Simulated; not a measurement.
# What PBE and CCSD(T) cost for H2OCl2

H2OCl2 (SMILES ClCl.O) has 5 atoms, and is taken here as neutral and with spin multiplicity 1. A run at the CCSD(T)/def2-TZVPPD level (176 basis functions) took 22 s, on 2 threads of an AMD EPYC 7R13 (Zen 3).

Neighbour distances: Cl–Cl 1.98 Å, O–H 0.96 Å. No bond of normal length joins H2O and Cl2, which come within 2.66 Å. Single points, computed with an electronic-structure code. Hardware for each run: 2 threads of an AMD EPYC 7R13 (Zen 3).

| Method | Basis | Energy (hartree) | Correlation energy (hartree) | HOMO–LUMO gap (eV) | Wall time | Notes |
| --- | --- | --- | --- | --- | --- | --- |
| BLYP-D4 | def2-TZVPPD (176 functions) | −996.85185 | – | – | 1.5 s |  |
| PBE-D4 | def2-TZVPPD (176 functions) | −996.41035 | – | – | 1.1 s |  |
| B97M-V | def2-TZVPPD (176 functions) | −996.59115 | – | – | 4.1 s |  |
| r²SCAN-D4 | def2-TZVPPD (176 functions) | −996.75767 | – | – | 2.2 s |  |
| HF | STO-3G (25 functions) | −984.07384 | – | – | 0.10 s |  |
| HSE06-D4 | def2-TZVPPD (176 functions) | −996.45880 | – | – | 2.1 s |  |
| PBE0-D4 | def2-TZVPPD (176 functions) | −996.47761 | – | 5.45 | 1.8 s |  |
| ωB97M-V | def2-TZVPPD (176 functions) | −996.78678 | – | – | 4.4 s |  |
| B2PLYP | def2-TZVPPD (176 functions) | −996.55159 | – | – | 2.9 s | 11 frozen orbitals |
| MP2 | def2-QZVPPD (290 functions) | −995.78192 | −0.70572 | – | 6.5 s | 11 frozen orbitals |
| CCSD(T) | def2-TZVPPD (176 functions) | −995.76081 | −0.71303 | – | 22 s | 11 frozen orbitals |

At the same numerical settings on the same kind of machine, ωB97M-V/def2-TZVPPD took about 3.8 times as long as PBE-D4/def2-TZVPPD, B2PLYP/def2-TZVPPD about 2.5 times and CCSD(T)/def2-TZVPPD about 19 times. No ratio to PBE-D4/def2-TZVPPD is drawn for MP2/def2-QZVPPD, since the runs differ in settings.

The CCSD(T)/def2-TZVPPD run was launched with `dft run in.yaml --threads 2 --pin off --events-out ev --progress --plain --max-ram 5222MiB`.

Times are wall-clock times, each measured once on a shared host, where other jobs can slow it. The times of the program are those of a development build of December 2026. Unless noted, its times include a search for a lower state from other starts. The results hold for the settings shown, and need not be converged.
